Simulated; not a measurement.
# How long does r²SCAN take for Ba3BiP?

The system is a crystal of composition Ba3BiP. A run at the r²SCAN level (5 atoms, 6×6×6 k mesh) needed 37 s, on 2 threads of an Arm Neoverse N1. Every run below took under a minute.

Cell: 5 atoms, space group Pm-3m, edges of 6.142 Å, angles of 90°, 46.35 Å³ per atom. Single points with forces, stress and fields on a grid, run with an electronic-structure code. Settings: no spin polarisation.

| Method | Basis | k mesh | Gap (eV) | Pressure (GPa) | Wall time | Hardware | Notes |
| --- | --- | --- | --- | --- | --- | --- | --- |
| PBE | PAW, 420 eV | 5×5×5 | – | −0.4 | 3.2 s | 2 threads, Arm Neoverse V2 |  |
| r²SCAN | PAW, 500 eV | 6×6×6 | 0.48 | −0.5 | 37 s | 2 threads, Arm Neoverse N1 | also Bader charges |

No ratio is drawn from the two times, since the runs differ in hardware and settings.

The r²SCAN run was launched with `dft run input.yaml --threads 2 --pin off --max-ram 4096MiB --backend cpu --events-out ev --progress --plain --runs-dir out`.

Times are wall-clock times, each measured once on a shared host, where other jobs can slow it. The times of the program are those of a development build of December 2026. Gaps are read on the k mesh, which can miss the band edges. Results belong to these settings; their convergence is not shown here.
